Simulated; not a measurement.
# CuZn16O16 at 4 levels of theory: results, times and hardware

The system is a supercell of composition CuZn16O16 with a charge of +1 per cell. A run at the HSE06 level (33 atoms, 1×1×1 shifted k mesh) needed 40 s, on 8 threads of an Intel Xeon Platinum 8259CL (Cascade Lake). Every run below took under a minute.

Cell: 33 atoms, edges of 6.560, 6.560 and 10.588 Å, angles of 90°, 90° and 120°, 11.96 Å³ per atom. Single points with forces, run with an electronic-structure code. Settings: no spin polarisation. Hardware for each run: 8 threads of an Intel Xeon Platinum 8259CL (Cascade Lake).
- LDA (plane waves to 420 eV with PAW (an earlier set); 1×1×1 shifted mesh): 4.0 s; gap 2.16 eV, largest force 0.222 eV/Å
- PBE (plane waves to 420 eV with PAW (an earlier set); 2×2×2 shifted mesh): 9.6 s; gap 1.15 eV, largest force 0.125 eV/Å
- r²SCAN (plane waves to 500 eV with PAW (an earlier set); 1×1×1 shifted mesh): 7.0 s; gap 2.49 eV, largest force 0.121 eV/Å
- HSE06 (plane waves to 420 eV with PAW (an earlier set); 1×1×1 shifted mesh): 40 s; gap 4.13 eV, largest force 0.214 eV/Å

With matching settings and hardware, HSE06 took about 10 times as long as LDA. No ratio to LDA is drawn for r²SCAN, since the runs differ in settings. From LDA to HSE06 the gap goes from 2.16 to 4.13 eV. At one k point in this cell, the results of HSE06 may be off.

The HSE06 run was launched with `dft run input.yaml --threads 8 --pin off --max-ram 19783MiB --backend cpu --events-out ev --progress --plain --runs-dir out`.

Times are wall-clock times, each measured once on a shared host, where other jobs can slow it. The times of the program are those of a development build of December 2026. Gaps lie between the cell's highest filled and lowest empty level on the k mesh. The 1×1×1 mesh is coarse, and a denser one would cost more. The results hold for the settings shown, and need not be converged.
